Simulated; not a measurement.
# C12H27Cu3O3: results and run times by method

C12H27Cu3O3 has 45 atoms, and is taken here with a charge of −1 and with spin multiplicity 2. A run at the PBE0-D4/def2-TZVP level (762 basis functions) finished in 12 s, on one NVIDIA H100 GPU and 2 threads of an AMD EPYC 7R13 (Zen 3). Every run below took under a minute.

Neighbour distances include: Cu–Cu 2.47 Å, Cu–O 1.91 Å, C–O 1.44 Å, C–C 1.53 to 1.54 Å. Single points, run with an electronic-structure code. Settings: def2-TZVP (762 functions); unrestricted; no search from other starts; density fitting. Hardware for each run: one NVIDIA H100 GPU and 2 threads of an AMD EPYC 7R13 (Zen 3).
- PBE-D4 (started from an earlier run): 22 s; energy −5619.64351 hartree
- BHLYP-D4 (started from an earlier run): 9.5 s; energy −5620.61354 hartree
- PBE0-D4: 12 s; energy −5619.67660 hartree

No ratio to PBE-D4 is drawn for BHLYP-D4 or PBE0-D4, because of different settings or a start from an earlier run. The highest filled level lies above zero in at least one run, where the extra charge is then held only by the finite basis.

The PBE0-D4 run was launched with `dft run in.yaml --threads 2 --pin off --events-out ev --progress --plain --max-ram 32768MiB --backend cuda --devices 0, --max-vram 18GiB`.

Each time is the wall time of a single run on a host shared with other jobs, which makes it rough. Other jobs may have used the GPU too. The times of the program are those of a development build of December 2026. The results hold for the settings shown, and need not be converged.
